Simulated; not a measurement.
C4H12O3STi: results and run times by method

C4H12O3STi has 21 atoms, and is taken here as neutral and with spin multiplicity 1. A run at the MP2/def2-TZVP level (371 basis functions) needed 21 s, on 4 threads of an Arm Neoverse V1, building on an earlier run. Every run below took under a minute.

Neighbour distances include: Ti–S 2.31 Å, Ti–O 1.77 to 1.78 Å, C–S 1.84 Å, C–O 1.39 Å. Single points, run with an electronic-structure code. Settings: no search from other starts. Each run used 4 threads of an Arm Neoverse V1.

Method     Basis                      Energy (hartree)  Correlation energy (hartree)  HOMO–LUMO gap (eV)  Dipole (D)  Wall time  Notes
LDA        def2-TZVP (371 functions)  −1626.82688       –                             2.94                –           4.4 s      started from an earlier run
PBE-D4     def2-TZVP (371 functions)  −1632.50928       –                             3.03                –           7.5 s      started from an earlier run
r²SCAN-D4  def2-TZVP (371 functions)  −1633.07887       –                             3.36                2.70        18 s       started from an earlier run; also forces
HF         def2-TZVP (371 functions)  −1629.30215       –                             11.48               –           13 s       started from an earlier run
B3LYP-D4   6-31G (127 functions)      −1633.03343       –                             4.66                –           4.1 s
PBE0-D4    def2-TZVP (371 functions)  −1632.55769       –                             5.15                –           18 s       started from an earlier run
MP2        def2-TZVP (371 functions)  −1631.26147       −1.95930                      –                   –           21 s       17 frozen orbitals; started from an earlier run

No ratio to PBE-D4/def2-TZVP is drawn for the higher levels, because of different settings or a start from an earlier run.

The MP2/def2-TZVP run was launched with:
    dft run in.yaml --threads 4 --pin off --events-out ev --progress --plain --max-ram 6963MiB

Each time is the wall time of a single run on a shared host, where other jobs can slow it. The times of the program are those of a development build of December 2026. The results hold for the settings shown, and need not be converged.
